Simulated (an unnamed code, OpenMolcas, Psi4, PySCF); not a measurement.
# The cost of calculations on GeSiH4O

GeSiH4O has 7 atoms, and is taken here with a charge of +1 and with spin multiplicity 2. A run at the CCSD(T)/def2-SVP level (84 basis functions) took 57 s in the unnamed code, on 1 thread of an AMD EPYC 7R43 (Zen 3).

Neighbour distances: Ge–O 1.79 Å, Si–O 1.64 Å, Ge–H 1.60 Å, Si–H 1.49 Å. Single points, computed with the unnamed code. Settings: def2-SVP (84 functions); unrestricted. Each run used 1 thread of an AMD EPYC 7R43 (Zen 3).

| Method | Energy (hartree) | Correlation energy (hartree) | Wall time | Notes |
| --- | --- | --- | --- | --- |
| PBE | −2442.85160 | – | 11 s |  |
| SVWN5 | −2438.52363 | – | 5.7 s |  |
| r²SCAN | −2443.32724 | – | 23 s |  |
| HF | −2440.79424 | – | 6.6 s |  |
| HSE06 | −2442.91780 | – | 13 s |  |
| PBE0 | −2442.92667 | – | 12 s |  |
| ωB97M-V | −2443.22803 | – | 83 s |  |
| PBE-QIDH | −2442.46159 | – | 15 s | 15 frozen orbitals |
| MP2 | −2441.27310 | −0.47886 | 6.6 s | 15 frozen orbitals |
| RPA@PBE | −2441.52881 | −0.79969 | 17 s | 15 frozen orbitals |
| CCSD(T) | −2441.31415 | −0.51991 | 57 s | 15 frozen orbitals |

No ratio to PBE is drawn for the higher levels, because of different settings or searches for a lower state. MP2 gives 92 % of the correlation energy of CCSD(T).

The geometry is the same as above. Single points, run with Psi4 1.11. Settings: def2-SVP (84 functions); unrestricted.

| Method | Energy (hartree) | Correlation energy (hartree) | Hardware | Notes |
| --- | --- | --- | --- | --- |
| PBE | −2442.85160 | – | 1 thread, Intel Xeon Platinum 8488C (Sapphire Rapids) |  |
| r²SCAN | −2443.32701 | – | 1 thread, Intel Xeon Platinum 8488C (Sapphire Rapids) |  |
| HF | −2440.79424 | – | 1 thread, Intel Xeon Platinum 8375C (Ice Lake) | also forces |
| HSE06 | −2442.94274 | – | 1 thread, Intel Xeon Platinum 8375C (Ice Lake) |  |
| B2PLYP | −2442.82993 | – | 1 thread, Intel Xeon 6975P-C (Granite Rapids) | 15 frozen orbitals; density fitting for correlation |
| MP2 | −2441.27310 | −0.47886 | 1 thread, Intel Xeon Platinum 8375C (Ice Lake) | 15 frozen orbitals |
| MP3 | −2441.27650 | −0.48225 | 1 thread, Intel Xeon Platinum 8488C (Sapphire Rapids) | 15 frozen orbitals |
| CCSD | −2441.29870 | −0.50445 | 1 thread, Intel Xeon Platinum 8375C (Ice Lake) | 15 frozen orbitals |

MP2 gives 95 % of the correlation energy of CCSD.

The geometry is the same as above. Single points, computed with PySCF 2.14.0. Settings: def2-SVP (84 functions); unrestricted. Each one ran with 1 thread of an Arm Neoverse V1.

| Method | Energy (hartree) | Notes |
| --- | --- | --- |
| revPBE | −2443.15994 |  |
| r²SCAN | −2443.32723 |  |
| B3LYP | −2443.46907 |  |
| B2PLYP | −2442.82996 | 15 frozen orbitals |

The geometry is the same as above. Single points, computed with OpenMolcas 26.06. Settings: def2-SVP (84 functions). Each run used 1 thread of an Intel Xeon 6975P-C (Granite Rapids).

| Method | Energy (hartree) | Notes |
| --- | --- | --- |
| PBE | −2442.85161 | unrestricted |
| r²SCAN | −2443.32714 | unrestricted |
| HF | −2440.79424 | unrestricted |
| B3LYP | −2443.46908 | unrestricted |
| CCSD(T) | −2441.31419 | 15 frozen orbitals; restricted open-shell |

The CCSD(T) (unnamed code) run was launched with `dft run run.yaml --threads 1 --pin off --max-ram 3480MiB --events-out events.jsonl --progress --plain --runs-dir runs`.

Times are wall-clock times, each measured once on a shared host, where other jobs can slow it. The times of the unnamed code are those of a development build of December 2026. Unless noted, its times include a search for a lower state from other starts. The results hold for the settings shown, and need not be converged.
